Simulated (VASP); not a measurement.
# What PBE and r²SCAN cost for ZrBTe

The system is a crystal of composition ZrBTe. A run at the r²SCAN level (6 atoms, 10×10×4 k mesh) took 8.2 min in VASP, with 1 MPI rank on an AMD EPYC (Zen 5). Every run below took under ten minutes.

Cell: 6 atoms, space group P4/nmm, edges of 3.530, 3.530 and 9.146 Å, angles of 90°, 19.00 Å³ per atom. Single points with forces and stress, run with VASP 6.6.1.
- PBE (plane waves to 500 eV with PAW (B, Te, Zr_sv); 7×7×3 mesh; no spin polarisation; also fields on a grid): 57 s with 1 MPI rank on an Intel Xeon; no gap, pressure 3.0 GPa, largest force 3.098 eV/Å
- RPBE (plane waves to 520 eV with PAW (B, Te, Zr_sv); 5×5×2 mesh; spin-polarised; also populations): 2.8 min with 1 MPI rank on an AMD EPYC 7R13 (Zen 3); no gap, pressure 4.7 GPa, largest force 3.048 eV/Å, net moment 0.32 μB

No ratio is drawn from the two times, since the runs differ in hardware and settings. The forces show that the atoms are well away from equilibrium.

Another cell: 6 atoms, space group P4/nmm, edges of 3.471, 3.471 and 8.993 Å, angles of 90°, 18.06 Å³ per atom. Single point with forces, stress and fields on a grid, computed with VASP 6.6.1. Settings: plane waves to 550 eV with PAW (B, Te, Zr_sv); a 10×10×4 k mesh; no spin polarisation. r²SCAN took 8.2 min with 1 MPI rank on an AMD EPYC (Zen 5). Result: no gap, pressure 10.3 GPa, largest force 3.409 eV/Å.

The forces show that the atoms are well away from equilibrium. The time of r²SCAN includes a first step with PBE, which took 2.0 min.

Each step of the r²SCAN run was launched with `mpirun -np 1 vasp_std > vasp.out`.

Each time is the wall time of a single run on a host shared with other jobs, which makes it rough. Results belong to these settings; their convergence is not shown here.
